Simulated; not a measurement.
# Timings for Be2Zn2C3: PBE and r²SCAN

The system is a crystal of composition Be2Zn2C3. A run at the r²SCAN level (7 atoms, 12×12×6 k mesh) took 23 s, on 1 thread of an Intel Xeon 6975P-C (Granite Rapids). Every run below took under a minute.

Starting cell: 7 atoms, space group P-6m2, edges of 3.874, 3.874 and 6.800 Å, angles of 90°, 90° and 120°, 12.63 Å³ per atom. Relaxation of cell and atoms, computed with an electronic-structure code. Settings: plane waves to 420 eV with PAW; a 5×5×3 k mesh; no spin polarisation. PBE took 11 s on 1 thread of an Intel Xeon 6975P-C (Granite Rapids). Result: relaxed volume 13.61 Å³/atom, no gap.

Another cell: 7 atoms, space group P-6m2, edges of 4.256, 4.256 and 6.444 Å, angles of 90°, 90° and 120°, 14.44 Å³ per atom. Single point with forces and stress, computed with an electronic-structure code. Settings: plane waves to 500 eV with PAW; a 12×12×6 k mesh; no spin polarisation. r²SCAN took 23 s on 1 thread of an Intel Xeon 6975P-C (Granite Rapids). Result: no gap, pressure −1.8 GPa, largest force 0.496 eV/Å.

The r²SCAN run was launched with `dft run input.yaml --threads 1 --pin off --max-ram 2560MiB --backend cpu --events-out ev --progress --plain --runs-dir out`.

Times are wall-clock times, each measured once on a shared host, where other jobs can slow it. The program was a development build of December 2026, and later builds may differ in speed. The results hold for the settings shown, and need not be converged.
